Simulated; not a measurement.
# The cost of calculations on GeSbH2O2

GeSbH2O2 has 6 atoms, and is taken here with a charge of +1 and with spin multiplicity 1. A run at the r²SCAN-D4/def2-SVP level (96 basis functions) took 3.9 s, on 1 thread of an Arm Neoverse V2. Every run below took under ten seconds.

Neighbour distances: Sb–O 2.19 Å, Ge–O 1.68 to 2.08 Å, O–H 0.96 to 0.97 Å. Single points, computed with an electronic-structure code. Hardware for each run: 1 thread of an Arm Neoverse V2.
- r²SCAN-D4 (def2-SVP, 96 functions; no search from other starts; core potential): 3.9 s; energy −2468.25854 hartree
- HF (STO-3G, 57 functions): 1.9 s; energy −8451.76187 hartree

No ratio is drawn from the two times, since the runs differ in settings.

The r²SCAN-D4/def2-SVP run was launched with `dft run input.yaml --threads 1 --pin off --max-ram 2610MiB --events-out events.jsonl --progress --plain --runs-dir runs`.

Times are wall-clock times, each measured once on a shared host, where other jobs can slow it. The times of the program are those of a development build of December 2026. Unless noted, its times include a search for a lower state from other starts. Results belong to these settings; their convergence is not shown here.
